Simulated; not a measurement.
# How long does r²SCAN take for C2H9GaN?

C2H9GaN (SMILES [CH3][GaH][CH2][NH3+]) has 13 atoms, and is taken here with a charge of +1 and with spin multiplicity 1. A run at the r²SCAN-D4/def2-SVP level (119 basis functions) needed 2.2 s, on 2 threads of an Intel Xeon at 2.7 GHz. Every run below took under ten seconds.

Neighbour distances include: Ga–C 2.03 to 2.15 Å, C–N 1.51 Å, Ga–H 1.56 Å, N–H 1.03 Å. Single points, run with an electronic-structure code. Hardware for each run: 2 threads of an Intel Xeon at 2.7 GHz.
- r²SCAN-D4 (def2-SVP, 119 functions; no search from other starts): 2.2 s; energy −2060.53479 hartree
- HF (STO-3G, 42 functions): 0.65 s; energy −2034.49324 hartree

No ratio is drawn from the two times, since the runs differ in settings.

The r²SCAN-D4/def2-SVP run was launched with `dft run input.yaml --threads 2 --pin off --max-ram 4350MiB --events-out events.jsonl --progress --plain --runs-dir runs`.

Times are wall-clock times, each measured once on a shared host, where other jobs can slow it. The times of the program are those of a development build of December 2026. Unless noted, its times include a search for a lower state from other starts. Results belong to these settings; their convergence is not shown here.
